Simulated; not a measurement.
# BSiNH5F3 at 2 levels of theory: results, times and hardware

BSiNH5F3 (SMILES F[B-](F)(F)[NH2+][SiH3]) has 11 atoms, and is taken here as neutral and with spin multiplicity 3, which need not be its ground state. A run at the HSE06-D4/def2-mTZVPP level (167 basis functions) needed 12 s, on 4 threads of an Arm Neoverse V1. Every run below took under a minute.

Neighbour distances include: Si–N 1.81 Å, B–F 1.37 to 1.38 Å, B–N 1.68 Å, Si–H 1.47 to 1.48 Å. Single point, run with an electronic-structure code. Settings: def2-mTZVPP (167 functions); unrestricted; density fitting. HSE06-D4 took 12 s on 4 threads of an Arm Neoverse V1. Result: energy −671.21450 hartree.

Another geometry was used too. Neighbour distances include: Si–N 1.81 Å, B–F 1.36 Å, B–N 1.68 Å, Si–H 1.45 to 1.47 Å. Single point, run with an electronic-structure code. Settings: def2-SVP (113 functions); unrestricted; no search from other starts. r²SCAN-D4 took 3.6 s on 2 threads of an Intel Xeon Platinum 8259CL (Cascade Lake). Result: energy −670.99707 hartree.

The HSE06-D4/def2-mTZVPP run was launched with `dft run in.yaml --threads 4 --pin off --events-out ev --progress --plain --max-ram 10444MiB`.

Each time is the wall time of a single run on a host shared with other jobs, which makes it rough. The program was a development build of December 2026, and later builds may differ in speed. Unless noted, its times include a search for a lower state from other starts. The results hold for the settings shown, and need not be converged.
